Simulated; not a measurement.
# Timings for LiGeSiH3ClF: HF and r²SCAN

LiGeSiH3ClF has 8 atoms, and is taken here as neutral and with spin multiplicity 1. A run at the r²SCAN-D4/def2-SVP level (106 basis functions) took 2.1 s, on 2 threads of an Arm Neoverse V2. Every run below took under ten seconds.

Neighbour distances include: Ge–Si 2.63 Å, Ge–F 1.92 Å, Li–Ge 2.92 Å, Si–Cl 2.07 Å. Single points, computed with an electronic-structure code. Each run used 2 threads of an Arm Neoverse V2.
- r²SCAN-D4 (def2-SVP, 106 functions; no search from other starts): 2.1 s; energy −2935.19701 hartree
- HF (STO-3G, 49 functions): 0.22 s; energy −2899.03798 hartree

No cost ratio is given, since the runs differ in settings.

The r²SCAN-D4/def2-SVP run was launched with `dft run input.yaml --threads 2 --pin off --max-ram 4350MiB --events-out events.jsonl --progress --plain --runs-dir runs`.

Times are wall-clock times, each measured once on a host shared with other jobs, which makes it rough. The program was a development build of December 2026, and later builds may differ in speed. Unless noted, its times include a search for a lower state from other starts. The results hold for the settings shown, and need not be converged.
